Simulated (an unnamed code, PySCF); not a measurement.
# How long does CCSD(T) take for C4H9B?

C4H9B (SMILES C=C(C)BC) has 14 atoms, and is taken here as neutral and with spin multiplicity 1. A run at the CCSD(T)/def2-TZVPP level (281 basis functions) needed 3.0 min in the unnamed code, on 4 threads of an Arm Neoverse V2.

Neighbour distances: C–C 1.34 to 1.50 Å, B–C 1.55 to 1.56 Å, C–H 1.08 to 1.10 Å, B–H 1.20 Å. Single points, run with the unnamed code. Each run used 4 threads of an Arm Neoverse V2.

| Method | Basis | Energy (hartree) | Correlation energy (hartree) | HOMO–LUMO gap (eV) | Dipole (D) | Wall time | Notes |
| --- | --- | --- | --- | --- | --- | --- | --- |
| PBE-D4 | def2-TZVPP (281 functions) | −182.47148 | – | 4.22 | 0.73 | 2.5 s | also forces |
| r²SCAN-D4 | def2-TZVPP (281 functions) | −182.61716 | – | 4.64 | 0.71 | 4.4 s | also forces |
| B3LYP-D4 | def2-TZVPP (281 functions) | −182.76866 | – | 5.82 | 0.68 | 4.4 s | also forces |
| PBE0-D4 | def2-TZVPP (281 functions) | −182.50620 | – | 6.24 | – | 2.5 s |  |
| ωB97X-V | def2-TZVPP (281 functions) | −182.68411 | – | 10.72 | – | 7.5 s |  |
| B2PLYP | def2-TZVPP (281 functions) | −182.55593 | – | – | – | 5.5 s | 5 frozen orbitals |
| MP2 | def2-QZVPP (555 functions) | −182.28035 | −0.82621 | – | – | 31 s | 5 frozen orbitals |
| CCSD(T) | def2-TZVPP (281 functions) | −182.31169 | −0.86602 | – | – | 3.0 min | 5 frozen orbitals |

On like hardware and at like settings, r²SCAN-D4/def2-TZVPP took about 1.7 times as long as PBE-D4/def2-TZVPP, and B3LYP-D4/def2-TZVPP about 1.7 times. No ratio to PBE-D4/def2-TZVPP is drawn for the other higher levels, since the runs differ in settings.

Another geometry was used too. Neighbour distances: C–C 1.35 to 1.50 Å, B–C 1.56 Å, C–H 1.09 to 1.11 Å, B–H 1.22 Å. NMR calculations, run with PySCF 2.14.0 (with in-house routines). Settings: pcSseg-1 (130 functions); density fitting. Hardware for each run: 1 thread of an Arm Neoverse V1.

| Method | Mean C shielding (ppm) | Mean H shielding (ppm) | HOMO–LUMO gap (eV) |
| --- | --- | --- | --- |
| PBE | 91.5 | 27.95 | 4.20 |
| PBE0 | 96.0 | 28.04 | 6.21 |

The CCSD(T)/def2-TZVPP run was launched with `dft run in.yaml --threads 4 --pin off --events-out ev --progress --plain --max-ram 10444MiB`.

Each time is the wall time of a single run on a shared host, where other jobs can slow it. The times of the unnamed code are those of a development build of December 2026. Unless noted, its times include a search for a lower state from other starts. The results hold for the settings shown, and need not be converged.
